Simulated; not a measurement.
# The cost of calculations on CH3Mo

CH3Mo has 5 atoms, and is taken here with a charge of +1 and with spin multiplicity 3, which need not be its ground state. A run at the CCSD(T)/def2-SVP level (60 basis functions) finished in 4.5 min, on 1 thread of an AMD EPYC 7R13 (Zen 3). Every run below took under ten minutes.

Neighbour distances: Mo–C 2.08 Å, C–H 1.10 Å. Single points, run with an electronic-structure code. Settings: def2-SVP (60 functions); core potential. Hardware for each run: 1 thread of an AMD EPYC 7R13 (Zen 3).

| Method | Energy (hartree) | Correlation energy (hartree) | Wall time | Notes |
| --- | --- | --- | --- | --- |
| PBE | −107.61427 | – | 48 s | unrestricted |
| r²SCAN | −107.66305 | – | 3.1 min | unrestricted |
| HF | −106.79490 | – | 11 s | unrestricted |
| B3LYP | −107.68482 | – | 49 s | unrestricted |
| PBE0 | −107.59888 | – | 55 s | unrestricted |
| ωB97M-V | −107.53312 | – | 6.2 min | unrestricted |
| B2PLYP | −107.42214 | – | 2.1 min | 5 frozen orbitals; unrestricted |
| RPA@PBE | −107.17937 | −0.41537 | 67 s | 5 frozen orbitals; unrestricted |
| CCSD(T) | −107.02574 | −0.26494 | 4.5 min | 5 frozen orbitals; restricted open-shell |

No ratio to PBE is drawn for the higher levels, because of different settings or searches for a lower state. ⟨S²⟩ of the unrestricted determinant reaches 3.04, against 2.00 for a pure spin state.

The CCSD(T) run was launched with `dft run in.yaml --threads 1 --pin off --events-out ev --progress --plain --max-ram 4096MiB --backend cpu`.

Times are wall-clock times, each measured once on a shared host, where other jobs can slow it. The program was a development build of December 2026, and later builds may differ in speed. Unless noted, its times include a search for a lower state from other starts. Results belong to these settings; their convergence is not shown here.
